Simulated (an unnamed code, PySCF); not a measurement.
# How long does CCSD(T) take for C6H8O?

C6H8O (SMILES Cc1coc(C)c1) has 15 atoms, and is taken here as neutral and with spin multiplicity 1. A run at the CCSD(T)/def2-SVP level (138 basis functions) finished in 41 s in the unnamed code, on 2 threads of an Intel Xeon at 2.7 GHz.

Neighbour distances: C–O 1.36 Å, C–C 1.37 to 1.50 Å, C–H 1.09 to 1.10 Å. Single points, run with the unnamed code. Hardware for each run: 2 threads of an Intel Xeon at 2.7 GHz.

| Method | Basis | Energy (hartree) | Correlation energy (hartree) | Wall time | Notes |
| --- | --- | --- | --- | --- | --- |
| MP2 | def2-TZVPP (329 functions) | −308.03800 | −1.21534 | 17 s | 7 frozen orbitals |
| CCSD(T) | def2-SVP (138 functions) | −307.56419 | −1.08371 | 41 s | 7 frozen orbitals |

No cost ratio is given, since the runs differ in settings.

Another geometry was used too. Neighbour distances: C–O 1.35 Å, C–C 1.36 to 1.49 Å, C–H 1.07 to 1.09 Å. TDDFT calculation with polarisability and fields on a grid, computed with PySCF 2.14.0 (with in-house routines). Settings: Sadlej pVTZ (240 functions); density fitting; PBE0 (3 singlets and 5 triplets). Result: lowest singlet excitation 5.18 eV, HOMO–LUMO gap 6.11 eV.

Neighbour distances: C–O 1.35 Å, C–C 1.36 to 1.49 Å, C–H 1.07 to 1.09 Å. Single point, computed with the unnamed code. Settings: def2-SVP (138 functions); no search from other starts. r²SCAN-D4 took 2.2 s on 2 threads of an Intel Xeon at 2.7 GHz. Result: energy −308.25784 hartree, HOMO–LUMO gap 5.17 eV.

The CCSD(T)/def2-SVP run was launched with `dft run input.yaml --threads 2 --pin off --max-ram 5220MiB --events-out events.jsonl --progress --plain --runs-dir runs`.

Each time is the wall time of a single run on a host shared with other jobs, which makes it rough. The times of the unnamed code are those of a development build of December 2026. Unless noted, its times include a search for a lower state from other starts. The results hold for the settings shown, and need not be converged.
